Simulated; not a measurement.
# Timings for C3H9InS3: ωB97M-V and B2PLYP

C3H9InS3 has 16 atoms, and is taken here with a charge of +1 and with spin multiplicity 2. A run at the B2PLYP/def2-mTZVP level (186 basis functions) took 2.4 min, on 2 threads of an AMD EPYC 7R13 (Zen 3). Every run below took under five minutes.

Neighbour distances: In–S 2.37 Å, C–S 1.82 Å, C–H 1.09 Å. Single points with forces, computed with an electronic-structure code. Settings: unrestricted; core potential.

| Method | Basis | Energy (hartree) | Wall time | Hardware | Notes |
| --- | --- | --- | --- | --- | --- |
| ωB97M-V | def2-TZVP (308 functions) | −1507.04462 | 70 s | 1 × NVIDIA H100 + 2 threads, AMD EPYC 7R13 (Zen 3) | scalar-relativistic |
| B2PLYP | def2-mTZVP (186 functions) | −1503.42284 | 2.4 min | 2 threads, AMD EPYC 7R13 (Zen 3) | 22 frozen orbitals |

No ratio is drawn from the two times, since the runs differ in hardware and settings.

The B2PLYP/def2-mTZVP run was launched with `dft run in.yaml --threads 2 --pin off --events-out ev --progress --plain --max-ram 32768MiB --backend cpu`.

Times are wall-clock times, each measured once on a host shared with other jobs, which makes it rough. Other jobs may have used the GPU too. The program was a development build of December 2026, and later builds may differ in speed. Unless noted, its times include a search for a lower state from other starts. Results belong to these settings; their convergence is not shown here.
